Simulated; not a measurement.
# BaZrN2: results and run times by method

The system is a crystal of composition BaZrN2. A relaxation of cell and atoms at the r²SCAN level (8 atoms, 8×8×4 k mesh) took 6.9 min, on 1 thread of an Arm Neoverse N1.

Starting cell: 8 atoms, space group P4/nmm, edges of 4.180, 4.180 and 8.434 Å, angles of 90°, 18.42 Å³ per atom. Relaxations of cell and atoms, computed with an electronic-structure code. Settings: an 8×8×4 k mesh; no spin polarisation.

| Method | Basis | Relaxed volume (Å³/atom) | Gap (eV) | Wall time | Hardware | Notes |
| --- | --- | --- | --- | --- | --- | --- |
| PBE | PAW, 420 eV | 18.43 | 1.08 | 39 s | 1 thread, AMD EPYC 9R45 (Zen 5) | also fields on a grid |
| r²SCAN | PAW, 500 eV | 18.26 | 1.47 | 6.9 min | 1 thread, Arm Neoverse N1 |  |

No ratio is drawn from the two times, since the runs differ in hardware and settings.

The r²SCAN run was launched with `dft run input.yaml --threads 1 --pin off --max-ram 2560MiB --backend cpu --events-out ev --progress --plain --runs-dir out`.

Times are wall-clock times, each measured once on a shared host, where other jobs can slow it. The program was a development build of December 2026, and later builds may differ in speed. Gaps are read on the k mesh, which can miss the band edges. The results hold for the settings shown, and need not be converged.
